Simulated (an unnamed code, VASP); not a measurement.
# The cost of calculations on W4C3

The system is a slab of composition W4C3. A run at the r²SCAN+rVV10 level (7 atoms, 15×15×1 k mesh) needed 16 s in the unnamed code, on 4 threads of an Intel Xeon 6975P-C (Granite Rapids).

Starting cell: 7 atoms, edges of 2.898, 2.898 and 23.483 Å, angles of 90°, 90° and 120°. Relaxation of the atoms, run with VASP 6.6.1. Settings: plane waves to 520 eV with PAW (C, W_sv); a 12×12×1 k mesh; no spin polarisation; PBEsol. Result: no gap.

Another structure of this composition: 7 atoms, edges of 2.906, 2.906 and 30.482 Å, angles of 90°, 90° and 120°. Single point with forces and fields on a grid, computed with the unnamed code. Settings: plane waves to 500 eV with PAW (an earlier set); a 15×15×1 k mesh; no spin polarisation. r²SCAN+rVV10 took 16 s on 4 threads of an Intel Xeon 6975P-C (Granite Rapids). Result: no gap, largest force 0.163 eV/Å.

The r²SCAN+rVV10 run was launched with `dft run input.yaml --threads 4 --pin off --max-ram 11264MiB --backend cpu --events-out ev --progress --plain --runs-dir out`.

Times are wall-clock times, each measured once on a host shared with other jobs, which makes it rough. The unnamed code was a development build of December 2026, and later builds may differ in speed. The results hold for the settings shown, and need not be converged.
